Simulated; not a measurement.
# C2H8BCaO at 2 levels of theory: results, times and hardware

C2H8BCaO has 13 atoms, and is taken here with a charge of +1 and with spin multiplicity 1. A run at the r²SCAN-D4/def2-SVP level (120 basis functions) finished in 2.4 s, on 2 threads of an Arm Neoverse V2. Every run below took under ten seconds.

Neighbour distances include: Ca–O 2.14 Å, Ca–C 3.01 Å, Ca–B 2.38 Å, C–O 1.43 Å. Single points, run with an electronic-structure code. Hardware for each run: 2 threads of an Arm Neoverse V2.
- r²SCAN-D4 (def2-SVP, 120 functions; no search from other starts): 2.4 s; energy −858.09318 hartree
- HF (STO-3G, 41 functions): 0.18 s; energy −847.48165 hartree

No ratio is drawn from the two times, since the runs differ in settings.

The r²SCAN-D4/def2-SVP run was launched with `dft run input.yaml --threads 2 --pin off --max-ram 4350MiB --events-out events.jsonl --progress --plain --runs-dir runs`.

Each time is the wall time of a single run on a host shared with other jobs, which makes it rough. The times of the program are those of a development build of December 2026. Unless noted, its times include a search for a lower state from other starts. The results hold for the settings shown, and need not be converged.
